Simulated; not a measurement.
# CH5BSi2 at 6 levels of theory: results, times and hardware

CH5BSi2 has 9 atoms, and is taken here as neutral and with spin multiplicity 1. A run at the CCSD(T)/def2-TZVPP level (216 basis functions) needed 75 s, on 2 threads of an Arm Neoverse V2. Every run below took under five minutes.

Neighbour distances include: Si–Si 2.25 Å, Si–C 1.96 Å, B–Si 2.08 to 2.29 Å, B–C 1.54 Å. Single points, computed with an electronic-structure code. Settings: def2-TZVPP (216 functions). Each run used 2 threads of an Arm Neoverse V2.

| Method | Energy (hartree) | Correlation energy (hartree) | HOMO–LUMO gap (eV) | Wall time | Notes |
| --- | --- | --- | --- | --- | --- |
| PBE-D4 | −644.52292 | – | – | 3.2 s |  |
| r²SCAN-D4 | −644.81090 | – | – | 7.5 s |  |
| B3LYP-D4 | −644.96127 | – | – | 4.4 s |  |
| PBE0-D4 | −644.58327 | – | 3.71 | 4.6 s |  |
| ωB97M-V | −644.82085 | – | – | 14 s |  |
| CCSD(T) | −643.84559 | −0.59432 | – | 75 s | 12 frozen orbitals |

On like hardware and at like settings, r²SCAN-D4 took about 2.3 times as long as PBE-D4, ωB97M-V about 4.4 times and CCSD(T) about 23 times.

The CCSD(T) run was launched with `dft run in.yaml --threads 2 --pin off --events-out ev --progress --plain --max-ram 4352MiB`.

Each time is the wall time of a single run on a host shared with other jobs, which makes it rough. The program was a development build of December 2026, and later builds may differ in speed. Unless noted, its times include a search for a lower state from other starts. The results hold for the settings shown, and need not be converged.
